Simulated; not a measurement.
# C2H5AlB at 3 levels of theory: results, times and hardware

C2H5AlB (SMILES B=[CH][Al+][CH3]) has 9 atoms, and is taken here with a charge of +1 and with spin multiplicity 1. A run at the CCSD(T)/def2-TZVP level (160 basis functions) finished in 24 s, on 2 threads of an Intel Xeon at 2.5 GHz (Skylake/Cascade Lake). Every run below took under a minute.

Neighbour distances: Al–C 1.93 to 1.96 Å, B–C 1.39 Å, C–H 1.09 to 1.10 Å, B–H 1.15 Å. Single points, computed with an electronic-structure code. Each run used 2 threads of an Intel Xeon at 2.5 GHz (Skylake/Cascade Lake).
- r²SCAN-D4 (def2-SVP, 85 functions; no search from other starts): 2.3 s; energy −345.93041 hartree
- HF (STO-3G, 29 functions): 0.51 s; energy −340.89999 hartree

No ratio is drawn from the two times, since the runs differ in settings.

Another geometry was used too. Neighbour distances: Al–C 1.85 to 1.92 Å, B–C 1.39 Å, C–H 1.10 Å, B–H 1.18 Å. Single point, computed with an electronic-structure code. Settings: def2-TZVP (160 functions). CCSD(T) (8 frozen orbitals) took 24 s on 2 threads of an Intel Xeon at 2.5 GHz (Skylake/Cascade Lake). Result: energy −345.53317 hartree, correlation energy −0.52203 hartree.

The CCSD(T)/def2-TZVP run was launched with `dft run input.yaml --threads 2 --pin off --max-ram 4350MiB --events-out events.jsonl --progress --plain --runs-dir runs`.

Times are wall-clock times, each measured once on a shared host, where other jobs can slow it. The times of the program are those of a development build of December 2026. Unless noted, its times include a search for a lower state from other starts. The results hold for the settings shown, and need not be converged.
